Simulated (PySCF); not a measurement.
# How long does B3LYP take for C3H4BF3?

C3H4BF3 (SMILES C=C(F)CB(F)F) has 11 atoms, and is taken here as neutral and with spin multiplicity 1. An NMR calculation at the B3LYP/pcSseg-1 level (139 basis functions) took 8.7 s in PySCF, on 1 thread of an Arm Neoverse V2. Every run below took under ten seconds.

Neighbour distances include: C–F 1.35 Å, B–F 1.32 Å, C–C 1.33 to 1.50 Å, B–C 1.57 Å. NMR calculations, run with PySCF 2.14.0 (with in-house routines). Settings: pcSseg-1 (139 functions); density fitting. Each run used 1 thread of an Arm Neoverse V2.

| Method | Mean C shielding (ppm) | Mean H shielding (ppm) | HOMO–LUMO gap (eV) | Wall time |
| --- | --- | --- | --- | --- |
| B3LYP | 83.3 | 27.88 | 6.97 | 8.7 s |
| PBE0 | 89.0 | 27.69 | 7.47 | 8.7 s |

Each time is the wall time of a single run on a shared host, where other jobs can slow it. The results hold for the settings shown, and need not be converged.
